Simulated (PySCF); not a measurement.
# Timings for C2H5FS: CAM-B3LYP and PBE0

C2H5FS (SMILES C=S.CF) has 9 atoms, and is taken here as neutral and with spin multiplicity 1. An NMR calculation at the PBE0/pcSseg-2 level (221 basis functions) needed 25 s in PySCF, on 1 thread of an Arm Neoverse V1.

Neighbour distances: C–S 1.61 Å, C–F 1.39 Å, C–H 1.10 Å. No bond of normal length joins CH3F and CH2S, which come within 2.30 Å. TDDFT calculation with polarisability, computed with PySCF 2.14.0 (with in-house routines). Settings: def2-SVPD (130 functions); density fitting. CAM-B3LYP (6 singlets and 2 triplets) took 11 s on 1 thread of an Arm Neoverse V1. Result: lowest singlet excitation 2.25 eV, HOMO–LUMO gap 6.68 eV.

The geometry is the same as above. NMR calculation with field gradients and a triplet excitation, run with PySCF 2.14.0 (with in-house routines). Settings: pcSseg-2 (221 functions); density fitting. PBE0 took 25 s on 1 thread of an Arm Neoverse V1. Result: mean C shielding 7.2 ppm, mean H shielding 23.74 ppm, HOMO–LUMO gap 4.14 eV.

Times are wall-clock times, each measured once on a host shared with other jobs, which makes it rough. Results belong to these settings; their convergence is not shown here.
